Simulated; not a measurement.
# C7H13ClO2: results and run times by method

C7H13ClO2 (SMILES CC(C)COC(=O)CCCl) has 23 atoms, and is taken here as neutral and with spin multiplicity 3, which need not be its ground state. A run at the B3LYP-D4/def2-TZVP level (394 basis functions) took 47 s, on 4 threads of an Arm Neoverse V1. Every run below took under a minute.

Neighbour distances: C–Cl 1.80 Å, C–O 1.20 to 1.45 Å, C–C 1.51 to 1.53 Å, C–H 1.09 Å. Single point with forces, run with an electronic-structure code. Settings: def2-TZVP (394 functions); unrestricted. B3LYP-D4 took 47 s on 4 threads of an Arm Neoverse V1. Result: energy −885.28369 hartree, dipole 2.89 D.

Another geometry was used too. Neighbour distances: C–Cl 1.79 Å, C–O 1.24 to 1.47 Å, C–C 1.49 to 1.59 Å, C–H 1.01 to 1.15 Å. The geometry need not be a minimum. Single point with forces, run with an electronic-structure code. Settings: 6-31G (120 functions); unrestricted. ωB97X-V took 19 s on 4 threads of an AMD EPYC 7R13 (Zen 3). Result: energy −884.67844 hartree, dipole 3.38 D.

The B3LYP-D4/def2-TZVP run was launched with `dft run input.yaml --threads 4 --pin off --max-ram 11264MiB --backend cpu --events-out ev --progress --plain --runs-dir out`.

Each time is the wall time of a single run on a host shared with other jobs, which makes it rough. The times of the program are those of a development build of December 2026. Unless noted, its times include a search for a lower state from other starts. The results hold for the settings shown, and need not be converged.
